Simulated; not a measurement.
What PBE and CCSD(T) cost for LiGaCl3

LiGaCl3 (SMILES [Cl][Ga]([Cl])[Cl].[Li+]) has 5 atoms, and is taken here with a charge of +1 and with spin multiplicity 1. A run at the CCSD(T)/def2-TZVPPD level (229 basis functions) needed 2.1 min, on 4 threads of an Arm Neoverse V1. Every run below took under five minutes.

Neighbour distances: Ga–Cl 2.06 to 2.16 Å. No bond of normal length joins Li and GaCl3, which come within 4.39 Å. Single points, run with an electronic-structure code. Settings: def2-TZVPPD (229 functions). Hardware for each run: 4 threads of an Arm Neoverse V1.

Method     Energy (hartree)  Correlation energy (hartree)  HOMO–LUMO gap (eV)  Wall time  Notes
PBE-D4     −3312.08028       –                             –                   2.6 s
r²SCAN-D4  −3312.85680       –                             –                   6.0 s
B3LYP-D4   −3313.05935       –                             –                   4.2 s
PBE0-D4    −3312.23597       –                             5.98                4.4 s
ωB97M-V    −3312.78255       –                             –                   12 s
CCSD(T)    −3310.09930       −0.88587                      –                   2.1 min    24 frozen orbitals

At the same numerical settings on the same kind of machine, r²SCAN-D4 took about 2.3 times as long as PBE-D4, ωB97M-V about 4.4 times and CCSD(T) about 48 times.

The CCSD(T) run was launched with:
    dft run in.yaml --threads 4 --pin off --events-out ev --progress --plain --max-ram 9574MiB

Each time is the wall time of a single run on a shared host, where other jobs can slow it. The times of the program are those of a development build of December 2026. Unless noted, its times include a search for a lower state from other starts. Results belong to these settings; their convergence is not shown here.
